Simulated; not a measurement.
# How long does CCSD(T) take for GaAlSiH2O?

GaAlSiH2O has 6 atoms, and is taken here with a charge of +1 and with spin multiplicity 2. A run at the CCSD(T)/def2-SVP level (92 basis functions) needed 13 s, on 2 threads of an Arm Neoverse V2.

Neighbour distances: Ga–Si 2.83 Å, Si–O 1.67 Å, Al–O 1.81 Å, Al–H 1.57 Å. Single points, computed with an electronic-structure code. Settings: unrestricted. Each one ran with 2 threads of an Arm Neoverse V2.

| Method | Basis | Energy (hartree) | Correlation energy (hartree) | Wall time | Notes |
| --- | --- | --- | --- | --- | --- |
| PBE0 | def2-TZVPD (198 functions) | −2532.46848 | – | 16 s | also forces |
| MP2 | def2-TZVPP (191 functions) | −2530.58626 | −0.57423 | 20 s | 20 frozen orbitals |
| CCSD(T) | def2-SVP (92 functions) | −2530.01205 | −0.53164 | 13 s | 20 frozen orbitals |

No ratio to PBE0/def2-TZVPD is drawn for MP2/def2-TZVPP or CCSD(T)/def2-SVP, since the runs differ in settings.

Another geometry was used too. Neighbour distances: Ga–Si 2.83 Å, Si–O 1.65 Å, Al–O 1.71 Å, Al–H 1.52 to 1.55 Å. Single point, run with an electronic-structure code. Settings: def2-SVP (92 functions); unrestricted; no search from other starts. r²SCAN-D4 took 4.5 s on 2 threads of an Arm Neoverse V2. Result: energy −2532.40664 hartree.

The CCSD(T)/def2-SVP run was launched with `dft run input.yaml --threads 2 --pin off --max-ram 4350MiB --events-out events.jsonl --progress --plain --runs-dir runs`.

Each time is the wall time of a single run on a shared host, where other jobs can slow it. The times of the program are those of a development build of December 2026. Unless noted, its times include a search for a lower state from other starts. The results hold for the settings shown, and need not be converged.
